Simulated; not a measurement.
# C5H3FN2 at 3 levels of theory: results, times and hardware

C5H3FN2 (SMILES C#Cc1n[nH]cc1F) has 11 atoms, and is taken here as neutral and with spin multiplicity 1. A run at the CCSD(T)/def2-SVP level (127 basis functions) finished in 33 s, on 2 threads of an Arm Neoverse V2. Every run below took under a minute.

Neighbour distances include: C–F 1.32 Å, N–N 1.33 Å, C–N 1.35 to 1.36 Å, C–C 1.22 to 1.42 Å. Single points, computed with an electronic-structure code. Each run used 2 threads of an Arm Neoverse V2.
- MP2 (def2-TZVPP, 290 functions; 8 frozen orbitals): 11 s; energy −400.87517 hartree, correlation energy −1.41527 hartree
- CCSD(T) (def2-SVP, 127 functions; 8 frozen orbitals): 33 s; energy −400.21233 hartree, correlation energy −1.21613 hartree

No ratio is drawn from the two times, since the runs differ in settings.

Another geometry was used too. Neighbour distances include: C–F 1.34 Å, N–N 1.32 Å, C–N 1.33 to 1.35 Å, C–C 1.20 to 1.42 Å. Single point, computed with an electronic-structure code. Settings: def2-SVP (127 functions); no search from other starts. r²SCAN-D4 took 1.9 s on 2 threads of an Arm Neoverse V2. Result: energy −401.06361 hartree, HOMO–LUMO gap 4.91 eV.

The CCSD(T)/def2-SVP run was launched with `dft run input.yaml --threads 2 --pin off --max-ram 5220MiB --events-out events.jsonl --progress --plain --runs-dir runs`.

Times are wall-clock times, each measured once on a shared host, where other jobs can slow it. The program was a development build of December 2026, and later builds may differ in speed. Unless noted, its times include a search for a lower state from other starts. Results belong to these settings; their convergence is not shown here.
